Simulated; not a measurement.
What PBE and PBE0 cost for TiH2O3

TiH2O3 has 6 atoms, and is taken here with a charge of −1 and with spin multiplicity 2. A run at the PBE0-D4/def2-TZVPD level (186 basis functions) finished in 8.0 s, on 4 threads of an Arm Neoverse V2, building on an earlier run. Every run below took under ten seconds.

Neighbour distances: Ti–O 1.77 to 1.78 Å, O–O 1.44 Å, Ti–H 1.71 Å, O–H 0.96 Å. Single points, computed with an electronic-structure code. Settings: def2-TZVPD (186 functions); unrestricted; no search from other starts; started from an earlier run. Each one ran with 4 threads of an Arm Neoverse V2.

Method     Energy (hartree)  Wall time
PBE-D4     −1076.05307       3.3 s
r²SCAN-D4  −1076.35369       7.5 s
PBE0-D4    −1076.04112       8.0 s

No ratio to PBE-D4 is drawn for r²SCAN-D4 or PBE0-D4, because of a start from an earlier run. The highest filled level lies above zero in at least one run, where the extra charge is then held only by the finite basis.

The PBE0-D4 run was launched with:
    dft run in.yaml --threads 4 --pin off --events-out ev --progress --plain --max-ram 3916MiB

Times are wall-clock times, each measured once on a host shared with other jobs, which makes it rough. The program was a development build of December 2026, and later builds may differ in speed. The results hold for the settings shown, and need not be converged.
